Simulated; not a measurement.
C2H3BO: results and run times by method

C2H3BO has 7 atoms, and is taken here as neutral and with spin multiplicity 1. A run at the CCSD(T)/def2-TZVPP level (166 basis functions) took 19 s, on 2 threads of an Intel Xeon Platinum 8259CL (Cascade Lake).

Neighbour distances include: C–O 1.30 Å, B–O 1.37 Å, C–C 1.20 Å, C–H 1.06 Å. Single points, computed with an electronic-structure code. Settings: def2-TZVPP (166 functions). Each one ran with 2 threads of an Intel Xeon Platinum 8259CL (Cascade Lake).

Method     Energy (hartree)  Correlation energy (hartree)  HOMO–LUMO gap (eV)  Wall time  Notes
PBE-D4     −177.86484        –                             –                   1.4 s
r²SCAN-D4  −177.98255        –                             –                   2.4 s
B3LYP-D4   −178.10556        –                             –                   1.9 s
PBE0-D4    −177.87372        –                             6.50                1.8 s
ωB97M-V    −178.02234        –                             –                   4.8 s
CCSD(T)    −177.71841        −0.67781                      –                   19 s       4 frozen orbitals

At the same numerical settings on the same kind of machine, r²SCAN-D4 took about 1.8 times as long as PBE-D4, ωB97M-V about 3.5 times and CCSD(T) about 14 times.

Neighbour distances at the start include: C–O 1.29 Å, B–O 1.33 Å, C–C 1.20 Å, C–H 1.05 Å. Geometry optimisations, run with an electronic-structure code.

Method     Basis                      Energy (hartree)  Dipole (D)  Wall time  Hardware
r²SCAN-D4  def2-SVP (71 functions)    −177.77509        0.53        5.0 s      2 threads, AMD EPYC 9R45 (Zen 5)
PBE0-D4    def2-TZVP (142 functions)  −177.87297        0.57        19 s       2 threads, Intel Xeon Platinum 8259CL (Cascade Lake)

No ratio is drawn from the two times, since the runs differ in hardware and settings.

The CCSD(T)/def2-TZVPP run was launched with:
    dft run in.yaml --threads 2 --pin off --events-out ev --progress --plain --max-ram 4352MiB

Times are wall-clock times, each measured once on a shared host, where other jobs can slow it. The times of the program are those of a development build of December 2026. Unless noted, its times include a search for a lower state from other starts. Results belong to these settings; their convergence is not shown here.
